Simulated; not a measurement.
AuGe64: results and run times by method

The system is a supercell of composition AuGe64 with a charge of −1 per cell. A run at the HSE06 level (65 atoms, 1×1×1 shifted k mesh) needed 45 s, on one NVIDIA GB200 GPU and 8 threads of an Arm Neoverse V2.

Cell: 65 atoms, edges of 11.351 Å, angles of 90°, 22.50 Å³ per atom. Single point with forces, populations and analysis of states, computed with an electronic-structure code. Settings: plane waves to 420 eV with PAW; a 1×1×1 shifted k mesh; no spin polarisation; symmetry off. HSE06 took 45 s on one NVIDIA GB200 GPU and 8 threads of an Arm Neoverse V2. Result: largest force 0.123 eV/Å.

At one k point in this cell, the results of HSE06 may be off.

Starting cell: 65 atoms, edges of 11.351 Å, angles of 90°, 22.50 Å³ per atom. Its atoms' positions may differ from those above. Relaxation of the atoms, run with an electronic-structure code. Further output: populations. Settings: plane waves to 420 eV with PAW; a 1×1×1 shifted k mesh; no spin polarisation; symmetry off. PBEsol took 6.3 s on one NVIDIA GB200 GPU and 8 threads of an Arm Neoverse V2. Result: gap 0.35 eV.

The HSE06 run was launched with:
    dft run in.yaml --threads 8 --pin off --max-ram 118750MiB --runs-dir r --events-out ev --progress --plain --backend cuda --devices 0, --max-vram 170GiB

Each time is the wall time of a single run on a shared host, where other jobs can slow it. Other jobs may have used the GPU too. The times of the program are those of a development build of December 2026. Gaps lie between the cell's highest filled and lowest empty level on the k mesh. Results belong to these settings; their convergence is not shown here.
